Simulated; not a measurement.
# GaN2: results and run times by method

GaN2 has 3 atoms, and is taken here with a charge of −1 and with spin multiplicity 1. A run at the CCSD(T)/def2-TZVPPD level (128 basis functions) took 3.3 s, on 4 threads of an Arm Neoverse V2, building on an earlier run. Every run below took under ten seconds.

Neighbour distances: Ga–N 2.14 Å, N–N 1.20 Å. Single points, computed with an electronic-structure code. Settings: no search from other starts. Each one ran with 4 threads of an Arm Neoverse V2.

| Method | Basis | Energy (hartree) | Correlation energy (hartree) | HOMO–LUMO gap (eV) | Wall time | Notes |
| --- | --- | --- | --- | --- | --- | --- |
| PBE-D4 | def2-TZVPD (128 functions) | −2033.98468 | – | 0.73 | 0.60 s | started from an earlier run |
| revPBE-D4 | def2-TZVPD (128 functions) | −2034.23188 | – | 0.77 | 0.60 s | started from an earlier run |
| r²SCAN-D4 | def2-TZVPD (128 functions) | −2034.31438 | – | 0.99 | 1.4 s | started from an earlier run |
| HF | 6-31G (45 functions) | −2031.69212 | – | 6.15 | 0.20 s |  |
| B3LYP-D4 | 6-31G (45 functions) | −2033.99622 | – | 1.67 | 0.35 s |  |
| ωB97M-V | def2-TZVPD (128 functions) | −2034.25073 | – | 5.29 | 2.5 s | started from an earlier run |
| ωB97X-V | def2-TZVPD (128 functions) | −2034.15678 | – | 5.85 | 2.1 s | started from an earlier run |
| MP2 | def2-TZVPD (128 functions) | −2032.76423 | −0.63519 | – | 0.75 s | 11 frozen orbitals; started from an earlier run |
| RPA@PBE | def2-TZVPD (128 functions) | −2033.02680 | −0.94313 | – | 1.1 s | 11 frozen orbitals; started from an earlier run |
| CCSD(T) | def2-TZVPPD (128 functions) | −2032.78996 | −0.66092 | – | 3.3 s | 11 frozen orbitals; started from an earlier run |

No ratio to PBE-D4/def2-TZVPD is drawn for the higher levels, because of different settings or a start from an earlier run. The highest filled level lies above zero in at least one run, where the extra charge is then held only by the finite basis.

The CCSD(T)/def2-TZVPPD run was launched with `dft run in.yaml --threads 4 --pin off --events-out ev --progress --plain --max-ram 3916MiB`.

Each time is the wall time of a single run on a host shared with other jobs, which makes it rough. The times of the program are those of a development build of December 2026. Results belong to these settings; their convergence is not shown here.
